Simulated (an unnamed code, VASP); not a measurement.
# How long does r²SCAN take for NbSnSb3?

The system is a crystal of composition NbSnSb3. A relaxation of cell and atoms at the r²SCAN+rVV10 level (10 atoms, 6×6×4 k mesh) finished in 3.1 min in the unnamed code, on 4 threads of an Arm Neoverse V1.

Starting cell: 10 atoms, space group Cmcm, edges of 7.761, 7.761 and 9.343 Å, angles of 90°, 90° and 152.8°, 25.73 Å³ per atom. Relaxation of cell and atoms, run with the unnamed code. Settings: plane waves to 500 eV with PAW; a 6×6×4 k mesh; no spin polarisation. r²SCAN+rVV10 took 3.1 min on 4 threads of an Arm Neoverse V1. Result: relaxed volume 26.06 Å³/atom, no gap.

The cell is the same as at the start above. Single point with forces and stress, computed with VASP 6.6.1. Settings: plane waves to 520 eV with PAW (Nb_sv, Sb, Sn_d); a 6×6×2 k mesh; no spin polarisation; PBEsol, with 1 MPI rank on an AMD EPYC 7R43 (Zen 3). Result: no gap, pressure 0.0 GPa, largest force 0.015 eV/Å.

A busy host probably lengthened the run of PBEsol.

The r²SCAN+rVV10 run was launched with `dft run input.yaml --threads 4 --pin off --max-ram 4608MiB --backend cpu --events-out ev --progress --plain --runs-dir out`.

Times are wall-clock times, each measured once on a host shared with other jobs, which makes it rough. The unnamed code was a development build of December 2026, and later builds may differ in speed. Results belong to these settings; their convergence is not shown here.
